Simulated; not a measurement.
# How long does PBE0 take for CH4BFO2S?

CH4BFO2S (SMILES OB(F)OCS) has 10 atoms, and is taken here as neutral and with spin multiplicity 1. A geometry optimisation at the PBE0-D4/6-31G* level (102 basis functions) needed 99 s, on 2 threads of an Intel Xeon Platinum 8259CL (Cascade Lake).

Neighbour distances at the start include: C–S 1.84 Å, B–F 1.44 Å, C–O 1.35 Å, B–O 1.45 to 1.50 Å. Geometry optimisations, computed with an electronic-structure code. Settings: 6-31G* (102 functions).

| Method | Energy (hartree) | Dipole (D) | Wall time | Hardware |
| --- | --- | --- | --- | --- |
| PBE-D4 | −713.45569 | 3.71 | 75 s | 2 threads, Intel Xeon Platinum 8175M (Skylake) |
| PBE0-D4 | −713.50115 | 3.94 | 99 s | 2 threads, Intel Xeon Platinum 8259CL (Cascade Lake) |

No ratio is drawn from the two times, since the runs differ in hardware and settings.

The PBE0-D4 run was launched with `dft run input.yaml --threads 2 --pin off --max-ram 3072MiB --backend cpu --events-out ev --progress --plain --runs-dir out`.

Times are wall-clock times, each measured once on a host shared with other jobs, which makes it rough. The program was a development build of December 2026, and later builds may differ in speed. Unless noted, its times include a search for a lower state from other starts. The results hold for the settings shown, and need not be converged.
